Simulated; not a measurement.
# CH7GeNSi at 8 levels of theory: results, times and hardware

CH7GeNSi (SMILES C=N[SiH2][GeH3]) has 11 atoms, and is taken here as neutral and with spin multiplicity 1. A run at the CCSD(T)/def2-TZVPP level (250 basis functions) finished in 2.9 min, on 4 threads of an Arm Neoverse V1.

Neighbour distances include: Ge–Si 2.38 Å, Si–N 1.74 Å, C–N 1.26 Å, Ge–H 1.54 Å. Single points, run with an electronic-structure code. Hardware for each run: 4 threads of an Arm Neoverse V1.

| Method | Basis | Energy (hartree) | Correlation energy (hartree) | HOMO–LUMO gap (eV) | Dipole (D) | Wall time | Notes |
| --- | --- | --- | --- | --- | --- | --- | --- |
| PBE-D4 | def2-TZVPP (250 functions) | −2463.00604 | – | 3.71 | 1.31 | 2.7 s | also forces |
| r²SCAN-D4 | def2-TZVPP (250 functions) | −2463.50146 | – | 4.19 | 1.41 | 4.8 s | also forces |
| B3LYP-D4 | def2-TZVPP (250 functions) | −2463.68387 | – | 5.75 | 1.47 | 5.0 s | also forces |
| PBE0-D4 | def2-TZVPP (250 functions) | −2463.09784 | – | 6.20 | – | 3.4 s |  |
| ωB97X-V | def2-TZVPP (250 functions) | −2463.32775 | – | 10.94 | – | 8.5 s |  |
| B2PLYP | def2-TZVPP (250 functions) | −2463.02002 | – | – | – | 6.0 s | 16 frozen orbitals |
| MP2 | def2-QZVPP (483 functions) | −2461.83041 | −1.04568 | – | – | 25 s | 16 frozen orbitals |
| CCSD(T) | def2-TZVPP (250 functions) | −2461.55300 | −0.82403 | – | – | 2.9 min | 16 frozen orbitals |

On like hardware and at like settings, r²SCAN-D4/def2-TZVPP took about 1.8 times as long as PBE-D4/def2-TZVPP, and B3LYP-D4/def2-TZVPP about 1.8 times. No ratio to PBE-D4/def2-TZVPP is drawn for the other higher levels, since the runs differ in settings.

The CCSD(T)/def2-TZVPP run was launched with `dft run in.yaml --threads 4 --pin off --events-out ev --progress --plain --max-ram 10444MiB`.

Times are wall-clock times, each measured once on a shared host, where other jobs can slow it. The program was a development build of December 2026, and later builds may differ in speed. Unless noted, its times include a search for a lower state from other starts. Results belong to these settings; their convergence is not shown here.
